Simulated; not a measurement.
# What HF and r²SCAN cost for C2H7BeSi

C2H7BeSi has 11 atoms, and is taken here with a charge of +1 and with spin multiplicity 1. A run at the r²SCAN-D4/def2-SVP level (90 basis functions) finished in 1.8 s, on 2 threads of an Arm Neoverse V1. Every run below took under ten seconds.

Neighbour distances include: Si–C 1.88 Å, C–C 1.34 Å, Be–C 2.08 Å, Si–H 1.45 Å. Single points, computed with an electronic-structure code. Hardware for each run: 2 threads of an Arm Neoverse V1.

| Method | Basis | Energy (hartree) | Wall time | Notes |
| --- | --- | --- | --- | --- |
| r²SCAN-D4 | def2-SVP (90 functions) | −384.05088 | 1.8 s | no search from other starts |
| HF | STO-3G (31 functions) | −378.65536 | 0.12 s |  |

No cost ratio is given, since the runs differ in settings.

The r²SCAN-D4/def2-SVP run was launched with `dft run input.yaml --threads 2 --pin off --max-ram 4350MiB --events-out events.jsonl --progress --plain --runs-dir runs`.

Times are wall-clock times, each measured once on a host shared with other jobs, which makes it rough. The times of the program are those of a development build of December 2026. Unless noted, its times include a search for a lower state from other starts. Results belong to these settings; their convergence is not shown here.
